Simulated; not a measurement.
# C4H8BNSi at 2 levels of theory: results, times and hardware

C4H8BNSi (SMILES B[SiH2]n1cccc1) has 15 atoms, and is taken here as neutral and with spin multiplicity 3, which need not be its ground state. A run at the CCSD(T)/def2-SVP level (142 basis functions) needed 2.1 min, on 4 threads of an Arm Neoverse V1.

Neighbour distances include: Si–N 1.98 Å, B–Si 1.93 Å, C–N 1.34 to 1.36 Å, C–C 1.37 to 1.45 Å. Single points, computed with an electronic-structure code. Settings: unrestricted. Each one ran with 4 threads of an Arm Neoverse V1.

| Method | Basis | Energy (hartree) | Correlation energy (hartree) | Wall time | Notes |
| --- | --- | --- | --- | --- | --- |
| MP2 | def2-TZVPP (340 functions) | −525.20424 | −1.02374 | 58 s | 11 frozen orbitals |
| CCSD(T) | def2-SVP (142 functions) | −524.76590 | −0.94699 | 2.1 min | 11 frozen orbitals |

No cost ratio is given, since the runs differ in settings.

The CCSD(T)/def2-SVP run was launched with `dft run input.yaml --threads 4 --pin off --max-ram 7830MiB --events-out events.jsonl --progress --plain --runs-dir runs`.

Times are wall-clock times, each measured once on a shared host, where other jobs can slow it. The times of the program are those of a development build of December 2026. Unless noted, its times include a search for a lower state from other starts. Results belong to these settings; their convergence is not shown here.
